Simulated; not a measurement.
How long does CCSD(T) take for C2H16N4O4SiTi?

C2H16N4O4SiTi has 28 atoms, and is taken here as neutral and with spin multiplicity 1. A run at the CCSD(T)/def2-SVP level (249 basis functions) took 13 s, on one NVIDIA H100 GPU and 4 threads of an AMD EPYC 7R13 (Zen 3).

Neighbour distances include: Ti–O 2.39 Å, Ti–N 1.88 to 1.99 Å, Ti–C 2.90 Å, Si–O 1.62 to 1.69 Å. Single points, computed with an electronic-structure code. Each one ran with one NVIDIA H100 GPU and 4 threads of an AMD EPYC 7R13 (Zen 3).

Method     Basis                     Energy (hartree)  Dipole (D)  Wall time  Notes
LDA        def2-TZVPP                −1737.46999       1.14        4.7 s      also forces
PBE-D4     def2-TZVPP                −1744.31836       1.06        5.2 s      also forces
B97M-V     def2-TZVPP                −1744.93836       1.00        7.9 s      also forces
r²SCAN-D4  def2-TZVPP                −1745.00090       1.06        6.4 s      also forces
B3LYP-D4   def2-TZVPP                −1745.44198       1.03        6.2 s      also forces
PBE0-D4    def2-TZVPP                −1744.36562       1.05        6.7 s      also forces
ωB97M-V    def2-TZVPP                −1745.04388       1.03        10 s       also forces
PBE-QIDH   def2-TZVPP                −1744.07102       –           9.5 s
MP2        def2-TZVPP                −1743.01044       –           7.7 s
CCSD(T)    def2-SVP (249 functions)  −1741.58100       –           13 s

No ratio to PBE-D4/def2-TZVPP is drawn for the higher levels, because of different settings or a GPU on a shared host.

Each time is the wall time of a single run on a shared host, where other jobs can slow it. Other jobs may have used the GPU too. The times of the program are those of a development build of December 2026. Unless noted, its times include a search for a lower state from other starts. Results belong to these settings; their convergence is not shown here.
